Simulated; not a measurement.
What r²SCAN and PBE0 cost for CH2AgN

CH2AgN (SMILES C#[N+][AgH-]) has 5 atoms, and is taken here as neutral and with spin multiplicity 3, which need not be its ground state. A run at the PBE0/def2-TZVPD level (132 basis functions) took 15 s, on 1 thread of an Arm Neoverse V2. Every run below took under a minute.

Neighbour distances: Ag–N 2.18 Å, C–N 1.15 Å, Ag–H 1.62 Å, C–H 1.08 Å. Single point, computed with an electronic-structure code. Settings: def2-TZVPD (132 functions); unrestricted; core potential. PBE0 took 15 s on 1 thread of an Arm Neoverse V2. Result: energy −240.76929 hartree.

Another geometry was used too. Neighbour distances: Ag–N 1.98 Å, C–N 1.15 Å, Ag–H 1.55 Å, C–H 1.06 Å. Single point, computed with an electronic-structure code. Settings: def2-SVP (69 functions); unrestricted; no search from other starts; core potential. r²SCAN-D4 took 5.7 s on 1 thread of an Arm Neoverse V2. Result: energy −240.72940 hartree.

The PBE0/def2-TZVPD run was launched with:
    dft run input.yaml --threads 1 --pin off --max-ram 2610MiB --events-out events.jsonl --progress --plain --runs-dir runs

Each time is the wall time of a single run on a host shared with other jobs, which makes it rough. The times of the program are those of a development build of December 2026. Unless noted, its times include a search for a lower state from other starts. The results hold for the settings shown, and need not be converged.
